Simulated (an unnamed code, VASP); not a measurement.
# The cost of calculations on KNiH3

The system is a crystal of composition KNiH3. A run at the r²SCAN level (5 atoms, 9×9×9 k mesh) finished in 98 s in VASP, with 1 MPI rank on an Intel Xeon Platinum 8375C (Ice Lake).

Starting cell: 5 atoms, space group Pm-3m, edges of 3.644 Å, angles of 90°, 9.68 Å³ per atom. Relaxation of cell and atoms, run with the unnamed code. Further output: fields on a grid. Settings: plane waves to 420 eV with PAW; a 10×10×10 k mesh; no spin polarisation; PBE. Result: relaxed volume 9.70 Å³/atom, no gap.

Another cell: 5 atoms, space group Pm-3m, edges of 3.709 Å, angles of 90°, 10.20 Å³ per atom. Single point, computed with VASP 6.6.1. Settings: plane waves to 660 eV with PAW (H, K_sv, Ni); a 9×9×9 k mesh; no spin polarisation. r²SCAN took 98 s with 1 MPI rank on an Intel Xeon Platinum 8375C (Ice Lake). Result: no gap, pressure −4.7 GPa.

The time of r²SCAN includes a first step with PBE, which took 35 s.

Each step of the r²SCAN run was launched with `mpirun -np 1 vasp_std > vasp.out`.

Each time is the wall time of a single run on a shared host, where other jobs can slow it. The results hold for the settings shown, and need not be converged.
